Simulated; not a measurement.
# How long does r²SCAN take for BeZnSnH2S?

BeZnSnH2S has 6 atoms, and is taken here as neutral and with spin multiplicity 1. A run at the r²SCAN-D4/def2-SVP level (94 basis functions) took 5.4 s, on 1 thread of an Intel Xeon at 2.5 GHz (Skylake/Cascade Lake).

Neighbour distances include: Zn–Sn 2.82 Å, Sn–S 2.45 Å, Be–S 1.89 Å, Sn–H 2.00 Å. Single points, run with an electronic-structure code. Each run used 1 thread of an Intel Xeon at 2.5 GHz (Skylake/Cascade Lake).

| Method | Basis | Energy (hartree) | Wall time | Notes |
| --- | --- | --- | --- | --- |
| r²SCAN-D4 | def2-SVP (94 functions) | −2407.47761 | 5.4 s | no search from other starts; core potential |
| HF | STO-3G (61 functions) | −8129.31287 | 21 s |  |

No ratio is drawn from the two times, since the runs differ in settings.

The r²SCAN-D4/def2-SVP run was launched with `dft run input.yaml --threads 1 --pin off --max-ram 2610MiB --events-out events.jsonl --progress --plain --runs-dir runs`.

Each time is the wall time of a single run on a host shared with other jobs, which makes it rough. The times of the program are those of a development build of December 2026. Unless noted, its times include a search for a lower state from other starts. The results hold for the settings shown, and need not be converged.
